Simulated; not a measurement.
# Timings for SnNO2F: r²SCAN, MP2 and more

SnNO2F (SMILES [F][Sn]1=[O+][N-][O]1) has 5 atoms, and is taken here as neutral and with spin multiplicity 1. A run at the MP2/def2-TZVPP level (174 basis functions) needed 4.5 s, on 1 thread of an Intel Xeon 6975P-C (Granite Rapids). Every run below took under ten seconds.

Neighbour distances: Sn–F 1.96 Å, Sn–O 2.33 Å, N–O 1.25 Å. Single points, run with an electronic-structure code. Settings: core potential. Each one ran with 1 thread of an Intel Xeon 6975P-C (Granite Rapids).
- PBE0 (def2-TZVPD, 213 functions; also forces): 6.9 s; energy −519.16962 hartree, HOMO–LUMO gap 5.23 eV, dipole 3.90 D
- MP2 (def2-TZVPP, 174 functions; 8 frozen orbitals): 4.5 s; energy −518.29014 hartree, correlation energy −1.22334 hartree
- CCSD(T) (def2-SVP, 82 functions; 8 frozen orbitals): 6.6 s; energy −517.52059 hartree, correlation energy −0.84892 hartree

No ratio to PBE0/def2-TZVPD is drawn for MP2/def2-TZVPP or CCSD(T)/def2-SVP, since the runs differ in settings.

Another geometry was used too. Neighbour distances: Sn–F 2.05 Å, Sn–O 2.41 to 2.42 Å, N–O 1.25 Å. Single point, run with an electronic-structure code. Settings: def2-SVP (82 functions); no search from other starts; core potential. r²SCAN-D4 took 1.1 s on 1 thread of an Intel Xeon 6975P-C (Granite Rapids). Result: energy −519.02510 hartree.

The MP2/def2-TZVPP run was launched with `dft run input.yaml --threads 1 --pin off --max-ram 2610MiB --events-out events.jsonl --progress --plain --runs-dir runs`.

Each time is the wall time of a single run on a host shared with other jobs, which makes it rough. The program was a development build of December 2026, and later builds may differ in speed. Unless noted, its times include a search for a lower state from other starts. The results hold for the settings shown, and need not be converged.
